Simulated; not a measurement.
# Timings for Si8H20O26: PBE, RPA@PBE0 and more

Si8H20O26 has 54 atoms, and is taken here with a charge of −1 and with spin multiplicity 2. A run at the RPA@PBE0/6-31G level (378 basis functions) took 13 s, on one NVIDIA H100 GPU and 2 threads of an AMD EPYC 7R13 (Zen 3). Every run below took under a minute.

Neighbour distances: Si–O 1.62 to 2.04 Å, O–H 0.97 to 1.01 Å. No bond of normal length joins Si7H16O22 and SiH4O4, which come within 1.76 Å. Single points, computed with an electronic-structure code. Settings: no search from other starts. Each run used one NVIDIA H100 GPU and 2 threads of an AMD EPYC 7R13 (Zen 3).
- PBE-D4 (def2-SVP, 608 functions; unrestricted; density fitting; started from an earlier run): 10 s; energy −4280.05211 hartree
- PBE0-D4 (def2-SVP, 608 functions; unrestricted; density fitting): 8.5 s; energy −4280.24383 hartree
- r²SCANh-D4 (def2-SVP, 608 functions; unrestricted; density fitting; started from an earlier run): 13 s; energy −4281.97840 hartree
- RPA@PBE0 (6-31G, 378 functions; 66 frozen orbitals; restricted open-shell): 13 s; energy −4274.23373 hartree, correlation energy −4.76603 hartree

No ratio to PBE-D4/def2-SVP is drawn for PBE0-D4/def2-SVP, r²SCANh-D4/def2-SVP or RPA@PBE0/6-31G, because of different settings or a start from an earlier run. The highest filled level lies above zero in at least one run, where the extra charge is then held only by the finite basis.

The RPA@PBE0/6-31G run was launched with `dft run in.yaml --threads 2 --pin off --events-out ev --progress --plain --max-ram 22528MiB --backend cuda --devices 0, --max-vram 18GiB`.

Times are wall-clock times, each measured once on a shared host, where other jobs can slow it. Other jobs may have used the GPU too. The program was a development build of December 2026, and later builds may differ in speed. Results belong to these settings; their convergence is not shown here.
